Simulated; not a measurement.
# How long does r²SCAN take for GaSi2HF?

GaSi2HF (SMILES [F][Ga]1[Si+]=[SiH]1) has 5 atoms, and is taken here with a charge of +1 and with spin multiplicity 1. A run at the r²SCAN-D4/def2-SVP level (87 basis functions) finished in 1.7 s, on 2 threads of an Arm Neoverse V2. Every run below took under ten seconds.

Neighbour distances: Ga–Si 2.77 to 2.79 Å, Ga–F 1.76 Å, Si–Si 2.40 Å, Si–H 1.54 Å. Single points, run with an electronic-structure code. Each one ran with 2 threads of an Arm Neoverse V2.
- r²SCAN-D4 (def2-SVP, 87 functions; no search from other starts): 1.7 s; energy −2603.33041 hartree, HOMO–LUMO gap 1.10 eV
- HF (STO-3G, 42 functions): 0.64 s; energy −2570.41681 hartree

No ratio is drawn from the two times, since the runs differ in settings.

The r²SCAN-D4/def2-SVP run was launched with `dft run input.yaml --threads 2 --pin off --max-ram 4350MiB --events-out events.jsonl --progress --plain --runs-dir runs`.

Times are wall-clock times, each measured once on a host shared with other jobs, which makes it rough. The program was a development build of December 2026, and later builds may differ in speed. Unless noted, its times include a search for a lower state from other starts. The results hold for the settings shown, and need not be converged.
